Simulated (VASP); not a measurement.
# Sn at 2 levels of theory: results, times and hardware

The system is a crystal of composition Sn. A relaxation of cell and atoms at the r²SCAN level (2 atoms, 6×6×6 k mesh) finished in 66 min in VASP, with 1 MPI rank on an Intel Xeon Platinum 8488C (Sapphire Rapids).

Starting cell: 2 atoms, space group R-3m, edges of 4.936 Å, angles of 54.5°, 37.05 Å³ per atom. Relaxations of cell and atoms, run with VASP 6.6.1. Settings: plane waves to 600 eV with PAW (Sn_d); a 6×6×6 k mesh; no spin polarisation.

| Method | Relaxed volume (Å³/atom) | Gap (eV) | Wall time | Hardware |
| --- | --- | --- | --- | --- |
| PBE | 29.47 | none | 5.8 min | 1 MPI rank, Intel Xeon Platinum 8259CL (Cascade Lake) |
| r²SCAN | 28.68 | none | 66 min | 1 MPI rank, Intel Xeon Platinum 8488C (Sapphire Rapids) |

No cost ratio is given, since the runs differ in hardware and settings. The cell relaxes to 28.68 Å³ per atom with r²SCAN, against 29.47 with PBE. The time of r²SCAN includes a first step with PBE, which took 49 s.

Each step of the r²SCAN run was launched with `mpirun -np 1 vasp_std > vasp.out`.

Times are wall-clock times, each measured once on a shared host, where other jobs can slow it. The results hold for the settings shown, and need not be converged.
